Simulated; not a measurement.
# How long does r²SCAN take for Ge59P4?

The system is a supercell of composition Ge59P4. A relaxation of the atoms and part of the cell at the r²SCAN level (63 atoms, 2×2×2 k mesh) finished in 9.2 min, on 8 threads of an Intel Xeon 6975P-C (Granite Rapids). Every run below took under ten minutes.

Starting cell: 63 atoms, edges of 11.349 Å, angles of 90°, 23.20 Å³ per atom. Relaxation of the atoms and part of the cell, run with an electronic-structure code. Settings: plane waves to 500 eV with PAW; a 2×2×2 k mesh; no spin polarisation. r²SCAN took 9.2 min on 8 threads of an Intel Xeon 6975P-C (Granite Rapids). Result: relaxed volume 22.73 Å³/atom, gap 0.44 eV.

Another structure of this composition, at the start: 63 atoms, edges of 11.351 Å, angles of 90°, 23.22 Å³ per atom. Relaxation of the atoms and part of the cell, computed with an electronic-structure code. Settings: plane waves to 420 eV with PAW; a 2×2×2 k mesh; no spin polarisation. PBEsol took 5.5 min on 8 threads of an Intel Xeon 6975P-C (Granite Rapids). Result: relaxed volume 22.69 Å³/atom, gap 0.05 eV.

The r²SCAN run was launched with `dft run input.yaml --threads 8 --pin off --max-ram 16384MiB --backend cpu --events-out ev --progress --plain --runs-dir out`.

Each time is the wall time of a single run on a shared host, where other jobs can slow it. The program was a development build of December 2026, and later builds may differ in speed. Gaps lie between the cell's highest filled and lowest empty level on the k mesh. Results belong to these settings; their convergence is not shown here.
